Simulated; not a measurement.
# GaNHCl at 10 levels of theory: results, times and hardware

GaNHCl has 4 atoms, and is taken here as neutral and with spin multiplicity 5, which need not be its ground state. A run at the CCSDT(Q)/cc-pVDZ level (64 basis functions) needed 1.8 min, on 1 thread of an Arm Neoverse V2. Every run below took under five minutes.

Neighbour distances: Ga–Cl 2.17 Å, Ga–N 1.94 Å, N–H 1.03 Å. Single points, run with an electronic-structure code. Settings: cc-pVDZ (64 functions); unrestricted. Each run used 1 thread of an Arm Neoverse V2.

| Method | Energy (hartree) | Correlation energy (hartree) | Dipole (D) | Wall time | Notes |
| --- | --- | --- | --- | --- | --- |
| PBE | −2439.61228 | – | – | 19 s |  |
| r²SCAN | −2440.09532 | – | 4.55 | 48 s | also forces |
| HF | −2437.62380 | – | – | 2.1 s |  |
| B3LYP | −2440.21825 | – | – | 13 s |  |
| CAM-B3LYP | −2440.25815 | – | – | 5.5 s |  |
| ωB97X-V | −2439.87954 | – | – | 13 s |  |
| B2PLYP | −2439.54207 | – | – | 3.7 s | 20 frozen orbitals |
| RPA@PBE | −2438.08055 | −0.53685 | – | 32 s | 20 frozen orbitals |
| CCSD(T) | −2437.93171 | −0.30791 | – | 26 s | 20 frozen orbitals; also forces |
| CCSDT(Q) | −2437.93335 | −0.30954 | – | 1.8 min | 20 frozen orbitals |

No ratio to PBE is drawn for the higher levels, because of different settings or searches for a lower state. CCSDT(Q) lies 1.64 millihartree below CCSD(T).

The CCSDT(Q) run was launched with `dft run in.yaml --threads 1 --pin off --events-out ev --progress --plain --max-ram 2393MiB`.

Times are wall-clock times, each measured once on a shared host, where other jobs can slow it. The times of the program are those of a development build of December 2026. Unless noted, its times include a search for a lower state from other starts. Results belong to these settings; their convergence is not shown here.
